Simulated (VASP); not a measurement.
# The cost of calculations on Hg

The system is a periodic cell of composition Hg. A run at the r²SCAN level (4 atoms, 5×5×8 k mesh) finished in 3.1 min in VASP, with 1 MPI rank on an Intel Xeon 6975P-C (Granite Rapids). Every run below took under five minutes.

Cell: 4 atoms, edges of 6.390, 6.390 and 3.389 Å, angles of 90°, 90° and 128.8°, 26.95 Å³ per atom. Single points with forces and stress, computed with VASP 6.6.1. Settings: plane waves to 520 eV with PAW (Hg); no spin polarisation.

| Method | k mesh | Gap (eV) | Pressure (GPa) | Largest force (eV/Å) | Wall time | Hardware | Notes |
| --- | --- | --- | --- | --- | --- | --- | --- |
| PBE | 4×4×6 | none | 1.8 | 0.020 | 30 s | 1 MPI rank, Intel Xeon 6975P-C (Granite Rapids) |  |
| PBEsol | 4×4×6 | none | −2.0 | 0.003 | 3.3 min | 1 MPI rank, AMD EPYC 7R43 (Zen 3) |  |
| r²SCAN | 5×5×8 | none | 0.2 | 0.013 | 3.1 min | 1 MPI rank, Intel Xeon 6975P-C (Granite Rapids) | also fields on a grid |

No ratio to PBE is drawn for r²SCAN, since the runs differ in settings. The time of r²SCAN includes a first step with PBE, which took 40 s. A busy host probably lengthened the run of PBE.

Each step of the r²SCAN run was launched with `mpirun -np 1 vasp_std > vasp.out`.

Times are wall-clock times, each measured once on a host shared with other jobs, which makes it rough. Results belong to these settings; their convergence is not shown here.
